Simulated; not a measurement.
# The cost of calculations on C4H5F3

C4H5F3 (SMILES FCC=CC(F)F) has 12 atoms, and is taken here as neutral and with spin multiplicity 3, which need not be its ground state. A run at the PBE-QIDH/pcseg-2 level (280 basis functions) took 3.8 min, on 4 threads of an Arm Neoverse V1. Every run below took under five minutes.

Neighbour distances: C–F 1.36 to 1.38 Å, C–C 1.32 to 1.49 Å, C–H 1.08 to 1.10 Å. Single point with forces, run with an electronic-structure code. Settings: def2-SVP (123 functions); unrestricted; no search from other starts; density fitting. PBE0-D4 took 4.1 s on 4 threads of an Arm Neoverse V1. Result: energy −453.96365 hartree, dipole 1.99 D.

Another geometry was used too. Neighbour distances: C–F 1.03 to 1.48 Å, C–C 1.26 to 1.69 Å, C–H 0.86 to 1.31 Å. No bond of normal length joins C4H4F3 and H, which come within 1.37 Å. The geometry need not be a minimum. Single point with forces, computed with an electronic-structure code. Settings: pcseg-2 (280 functions); unrestricted. PBE-QIDH (7 frozen orbitals) took 3.8 min on 4 threads of an Arm Neoverse V1. Result: energy −453.79847 hartree.

The PBE-QIDH/pcseg-2 run was launched with `dft run in.yaml --threads 4 --pin off --events-out ev --progress --plain --max-ram 11315MiB`.

Each time is the wall time of a single run on a host shared with other jobs, which makes it rough. The program was a development build of December 2026, and later builds may differ in speed. Unless noted, its times include a search for a lower state from other starts. The results hold for the settings shown, and need not be converged.
